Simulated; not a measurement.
# What PBE and CCSD(T) cost for C3H11Ga

C3H11Ga has 15 atoms, and is taken here as neutral and with spin multiplicity 1. A run at the CCSD(T)/def2-TZVPP level (295 basis functions) needed 4.4 min, on 8 threads of an Intel Xeon at 2.5 GHz. Every run below took under five minutes.

Neighbour distances: Ga–C 1.98 Å, C–H 1.09 to 1.10 Å, H–H 0.75 Å. No bond of normal length joins C3H9Ga and H2, which come within 2.64 Å. The geometry need not be a minimum. Single points, computed with an electronic-structure code. Hardware for each run: 8 threads of an Intel Xeon at 2.5 GHz.

| Method | Basis | Energy (hartree) | Correlation energy (hartree) | HOMO–LUMO gap (eV) | Wall time | Notes |
| --- | --- | --- | --- | --- | --- | --- |
| BLYP-D4 | def2-TZVPP (295 functions) | −2045.82000 | – | – | 2.8 s |  |
| PBE-D4 | def2-TZVPP (295 functions) | −2045.34646 | – | – | 3.0 s |  |
| B97M-V | def2-TZVPP (295 functions) | −2045.44916 | – | – | 9.5 s |  |
| r²SCAN-D4 | def2-TZVPP (295 functions) | −2045.72929 | – | – | 4.8 s |  |
| HF | STO-3G (44 functions) | −2019.46487 | – | – | 1.4 s |  |
| B3LYP-D4 | def2-TZVPP (295 functions) | −2045.90055 | – | – | 4.3 s |  |
| PBE0-D4 | def2-TZVPP (295 functions) | −2045.41430 | – | 7.29 | 5.5 s |  |
| ωB97M-V | def2-TZVPP (295 functions) | −2045.61812 | – | – | 11 s |  |
| PBE-QIDH | def2-TZVPP (295 functions) | −2045.05842 | – | – | 11 s | 12 frozen orbitals |
| MP2 | def2-QZVPP (590 functions) | −2044.41443 | −1.09594 | – | 58 s | 12 frozen orbitals |
| RPA@PBE | def2-TZVPP (295 functions) | −2044.58936 | −1.37321 | – | 11 s | 12 frozen orbitals |
| CCSD(T) | def2-TZVPP (295 functions) | −2044.16341 | −0.89140 | – | 4.4 min | 12 frozen orbitals |

On like hardware and at like settings, PBE-QIDH/def2-TZVPP took about 3.7 times as long as PBE-D4/def2-TZVPP, RPA@PBE/def2-TZVPP about 3.5 times and CCSD(T)/def2-TZVPP about 89 times. No ratio to PBE-D4/def2-TZVPP is drawn for MP2/def2-QZVPP, since the runs differ in settings.

The CCSD(T)/def2-TZVPP run was launched with `dft run in.yaml --threads 8 --pin off --events-out ev --progress --plain --max-ram 19148MiB`.

Each time is the wall time of a single run on a shared host, where other jobs can slow it. The times of the program are those of a development build of December 2026. Unless noted, its times include a search for a lower state from other starts. Results belong to these settings; their convergence is not shown here.
